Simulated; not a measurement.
Timings for SiN3H3: HF and r²SCAN

SiN3H3 has 7 atoms, and is taken here with a charge of +1 and with spin multiplicity 2. A run at the r²SCAN-D4/def2-SVP level (75 basis functions) needed 8.1 s, on 1 thread of an AMD EPYC (Zen 3).

Neighbour distances: Si–N 1.67 Å, N–N 1.15 Å, N–H 1.01 to 1.03 Å. No bond of normal length joins N2H and SiNH2, which come within 2.33 Å. Single points, computed with an electronic-structure code. Settings: unrestricted. Each run used 1 thread of an AMD EPYC (Zen 3).

Method     Basis                    Energy (hartree)  Wall time  Notes
r²SCAN-D4  def2-SVP (75 functions)  −454.88032        8.1 s      no search from other starts
HF         STO-3G (27 functions)    −448.34355        0.71 s

No ratio is drawn from the two times, since the runs differ in settings.

The r²SCAN-D4/def2-SVP run was launched with:
    dft run input.yaml --threads 1 --pin off --max-ram 2610MiB --events-out events.jsonl --progress --plain --runs-dir runs

Each time is the wall time of a single run on a shared host, where other jobs can slow it. The program was a development build of December 2026, and later builds may differ in speed. Unless noted, its times include a search for a lower state from other starts. Results belong to these settings; their convergence is not shown here.
